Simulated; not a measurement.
# The cost of calculations on C5H6BClO

C5H6BClO (SMILES C=COBC#CCCl) has 14 atoms, and is taken here as neutral and with spin multiplicity 1. A run at the CCSD(T)/def2-SVP level (146 basis functions) took 37 s, on 4 threads of an Arm Neoverse V1. Every run below took under a minute.

Neighbour distances include: C–Cl 1.82 Å, C–O 1.37 Å, B–O 1.37 Å, C–C 1.23 to 1.44 Å. Single points, computed with an electronic-structure code. Each run used 4 threads of an Arm Neoverse V1.

| Method | Basis | Energy (hartree) | Correlation energy (hartree) | Wall time | Notes |
| --- | --- | --- | --- | --- | --- |
| MP2 | def2-TZVPP (343 functions) | −753.26980 | −1.30258 | 14 s | 12 frozen orbitals |
| CCSD(T) | def2-SVP (146 functions) | −752.62342 | −1.14733 | 37 s | 12 frozen orbitals |

No cost ratio is given, since the runs differ in settings.

Another geometry was used too. Neighbour distances include: C–Cl 1.81 Å, C–O 1.36 Å, B–O 1.34 Å, C–C 1.21 to 1.44 Å. Single point, run with an electronic-structure code. Settings: def2-SVP (146 functions); no search from other starts. r²SCAN-D4 took 2.1 s on 4 threads of an Arm Neoverse V1. Result: energy −753.80475 hartree.

The CCSD(T)/def2-SVP run was launched with `dft run input.yaml --threads 4 --pin off --max-ram 7830MiB --events-out events.jsonl --progress --plain --runs-dir runs`.

Times are wall-clock times, each measured once on a host shared with other jobs, which makes it rough. The program was a development build of December 2026, and later builds may differ in speed. Unless noted, its times include a search for a lower state from other starts. Results belong to these settings; their convergence is not shown here.
